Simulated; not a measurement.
# Timings for CH2FOTe: HF and r²SCAN

CH2FOTe (SMILES FC[O+]=[Te]) has 6 atoms, and is taken here with a charge of +1 and with spin multiplicity 1. A run at the r²SCAN-D4/def2-SVP level (78 basis functions) took 6.0 s, on 1 thread of an Intel Xeon at 2.5 GHz (Skylake/Cascade Lake). Every run below took under ten seconds.

Neighbour distances: Te–O 1.89 Å, C–F 1.35 Å, C–O 1.37 Å, C–H 1.11 Å. Single points, computed with an electronic-structure code. Hardware for each run: 1 thread of an Intel Xeon at 2.5 GHz (Skylake/Cascade Lake).

| Method | Basis | Energy (hartree) | Wall time | Notes |
| --- | --- | --- | --- | --- |
| r²SCAN-D4 | def2-SVP (78 functions) | −481.84342 | 6.0 s | no search from other starts; core potential |
| HF | STO-3G (44 functions) | −6757.28473 | 4.8 s |  |

No cost ratio is given, since the runs differ in settings. A busy host probably lengthened the run of HF/STO-3G.

The r²SCAN-D4/def2-SVP run was launched with `dft run input.yaml --threads 1 --pin off --max-ram 2610MiB --events-out events.jsonl --progress --plain --runs-dir runs`.

Each time is the wall time of a single run on a host shared with other jobs, which makes it rough. The program was a development build of December 2026, and later builds may differ in speed. Unless noted, its times include a search for a lower state from other starts. Results belong to these settings; their convergence is not shown here.
